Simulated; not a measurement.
# What BLYP and CCSD(T) cost for C4H7B

C4H7B (SMILES C=C1CB1C) has 12 atoms, and is taken here as neutral and with spin multiplicity 1. A run at the CCSD(T)/def2-TZVPP level (253 basis functions) finished in 2.0 min, on 4 threads of an Arm Neoverse V1. Every run below took under five minutes.

Neighbour distances: C–C 1.32 to 1.50 Å, B–C 1.50 to 1.55 Å, C–H 1.09 to 1.10 Å. Single points, computed with an electronic-structure code. Each run used 4 threads of an Arm Neoverse V1.

| Method | Basis | Energy (hartree) | Correlation energy (hartree) | HOMO–LUMO gap (eV) | Dipole (D) | Wall time | Notes |
| --- | --- | --- | --- | --- | --- | --- | --- |
| BLYP-D4 | def2-TZVPP (253 functions) | −181.40067 | – | 3.32 | – | 2.0 s |  |
| revPBE-D4 | def2-TZVPP (253 functions) | −181.45206 | – | 3.28 | – | 2.0 s |  |
| B97M-V | def2-TZVPP (253 functions) | −181.49974 | – | 3.85 | – | 8.5 s |  |
| r²SCAN-D4 | def2-TZVPP (253 functions) | −181.36262 | – | 3.71 | 0.37 | 4.4 s | also forces |
| HSE06-D4 | def2-TZVPP (253 functions) | −181.23987 | – | 4.69 | – | 2.6 s |  |
| PBE0-D4 | def2-TZVPP (253 functions) | −181.25190 | – | 5.47 | – | 2.5 s |  |
| r²SCAN0-D4 | def2-TZVPP (253 functions) | −181.34655 | – | 5.76 | – | 4.1 s |  |
| B2PLYP | def2-TZVPP (253 functions) | −181.29996 | – | – | – | 4.9 s | 5 frozen orbitals |
| MP2 | def2-QZVPP (495 functions) | −181.02606 | −0.79974 | – | – | 23 s | 5 frozen orbitals |
| RPA@PBE | def2-TZVPP (253 functions) | −181.43796 | −1.26451 | – | – | 4.9 s | 5 frozen orbitals |
| CCSD(T) | def2-TZVPP (253 functions) | −181.05018 | −0.83182 | – | – | 2.0 min | 5 frozen orbitals |

With matching settings and hardware, B2PLYP/def2-TZVPP took about 2.5 times as long as BLYP-D4/def2-TZVPP, RPA@PBE/def2-TZVPP about 2.4 times and CCSD(T)/def2-TZVPP about 60 times. No ratio to BLYP-D4/def2-TZVPP is drawn for r²SCAN-D4/def2-TZVPP or MP2/def2-QZVPP, since the runs differ in settings.

Times are wall-clock times, each measured once on a shared host, where other jobs can slow it. The times of the program are those of a development build of December 2026. Unless noted, its times include a search for a lower state from other starts. Results belong to these settings; their convergence is not shown here.
